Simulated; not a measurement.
# Timings for CH2AlClF: PBE, CCSD(T) and more

CH2AlClF has 6 atoms, and is taken here with a charge of −1 and with spin multiplicity 1. A run at the CCSD(T)/def2-TZVPPD level (210 basis functions) finished in 62 s, on 2 threads of an Intel Xeon Platinum 8375C (Ice Lake). Every run below took under five minutes.

Neighbour distances: Al–Cl 2.30 Å, Al–C 2.06 Å, C–F 1.43 Å, C–H 1.10 Å. Single points, computed with an electronic-structure code. Settings: def2-TZVPPD (210 functions). Each one ran with 2 threads of an Intel Xeon Platinum 8375C (Ice Lake).

| Method | Energy (hartree) | Correlation energy (hartree) | HOMO–LUMO gap (eV) | Wall time | Notes |
| --- | --- | --- | --- | --- | --- |
| PBE-D4 | −841.48129 | – | – | 2.4 s |  |
| r²SCAN-D4 | −841.82115 | – | – | 4.7 s |  |
| B3LYP-D4 | −841.99812 | – | – | 3.9 s |  |
| PBE0-D4 | −841.54046 | – | 3.59 | 2.7 s |  |
| ωB97M-V | −841.86700 | – | – | 10 s |  |
| CCSD(T) | −840.78937 | −0.75957 | – | 62 s | 12 frozen orbitals |

On like hardware and at like settings, r²SCAN-D4 took about 2.0 times as long as PBE-D4, ωB97M-V about 4.2 times and CCSD(T) about 26 times.

The CCSD(T) run was launched with `dft run in.yaml --threads 2 --pin off --events-out ev --progress --plain --max-ram 4352MiB`.

Each time is the wall time of a single run on a host shared with other jobs, which makes it rough. The program was a development build of December 2026, and later builds may differ in speed. Unless noted, its times include a search for a lower state from other starts. The results hold for the settings shown, and need not be converged.
